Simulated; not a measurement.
How long does r²SCAN take for RbAg5?

The system is a crystal of composition RbAg5. A run at the r²SCAN level (6 atoms, 6×6×8 k mesh) needed 43 s, on 1 thread of an AMD EPYC 9R45 (Zen 5). Every run below took under a minute.

Cell: 6 atoms, space group P6/mmm, edges of 5.942, 5.942 and 4.590 Å, angles of 90°, 90° and 120°, 23.39 Å³ per atom. Single points with forces, stress, bands on a path, DOS, Bader charges, populations and fields on a grid, computed with an electronic-structure code. Settings: a 6×6×8 k mesh; no spin polarisation. Each one ran with 1 thread of an AMD EPYC 9R45 (Zen 5).

Method  Basis        Gap (eV)  Pressure (GPa)  Wall time
PBE     PAW, 420 eV  none      0.0             29 s
r²SCAN  PAW, 500 eV  none      −2.0            43 s

No ratio is drawn from the two times, since the runs differ in settings.

The r²SCAN run was launched with:
    dft run input.yaml --threads 1 --pin off --max-ram 2048MiB --backend cpu --events-out ev --progress --plain --runs-dir out

Each time is the wall time of a single run on a host shared with other jobs, which makes it rough. The program was a development build of December 2026, and later builds may differ in speed. Results belong to these settings; their convergence is not shown here.
